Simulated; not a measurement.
# The cost of calculations on W16S32O2

The system is a slab of composition W16S32O2. A run at the r²SCAN level (50 atoms, 1×1×1 k mesh) needed 63 s, on 8 threads of an Arm Neoverse V2. Every run below took under five minutes.

Cell: 50 atoms, edges of 12.612, 12.612 and 18.640 Å, angles of 90°, 90° and 120°. Single points with forces, run with an electronic-structure code. Settings: a 1×1×1 k mesh; no spin polarisation. Each run used 8 threads of an Arm Neoverse V2.
- PBE (plane waves to 420 eV with PAW): 12 s; no gap, largest force 0.103 eV/Å
- RPBE (plane waves to 420 eV with PAW): 14 s; no gap, largest force 0.424 eV/Å
- r²SCAN (plane waves to 500 eV with PAW): 63 s; no gap, largest force 0.811 eV/Å

No ratio to PBE is drawn for r²SCAN, since the runs differ in settings.

The r²SCAN run was launched with `dft run input.yaml --threads 8 --pin off --max-ram 15360MiB --backend cpu --events-out ev --progress --plain --runs-dir out`.

Times are wall-clock times, each measured once on a shared host, where other jobs can slow it. The times of the program are those of a development build of December 2026. The 1×1×1 mesh is coarse, and a denser one would cost more. Results belong to these settings; their convergence is not shown here.
